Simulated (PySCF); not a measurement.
# What PBE and PBE0 cost for C3H7NSi

C3H7NSi (SMILES C=NC1C[SiH2]1) has 12 atoms, and is taken here as neutral and with spin multiplicity 1. A run at the PBE0/def2-SVP level (109 basis functions) finished in 88 s in PySCF, on 1 thread of an Intel Xeon at 2.7 GHz.

Neighbour distances include: Si–C 1.87 to 1.92 Å, C–N 1.26 to 1.38 Å, C–C 1.53 Å, Si–H 1.45 Å. Single points with forces, run with PySCF 2.14.0. Each run used 1 thread of an Intel Xeon at 2.7 GHz.

| Method | Basis | Energy (hartree) | HOMO–LUMO gap (eV) | Dipole (D) | Wall time | Notes |
| --- | --- | --- | --- | --- | --- | --- |
| PBE | 6-31+G* (108 functions) | −462.30400 | 3.94 | 1.24 | 62 s |  |
| HF | def2-SVP (109 functions) | −460.75563 | 12.10 | 1.33 | 19 s |  |
| B3LYP | 6-31G* (93 functions) | −462.69893 | 5.75 | 1.13 | 48 s | Cartesian functions |
| PBE0 | def2-SVP (109 functions) | −462.14996 | 6.14 | 1.16 | 88 s |  |

With matching settings and hardware, PBE0/def2-SVP took about 4.7 times as long as HF/def2-SVP. No ratio to HF/def2-SVP is drawn for B3LYP/6-31G*, since the runs differ in settings.

The PBE0/def2-SVP run was launched with `OMP_NUM_THREADS=1 python run.py`.

Each time is the wall time of a single run on a shared host, where other jobs can slow it. Results belong to these settings; their convergence is not shown here.
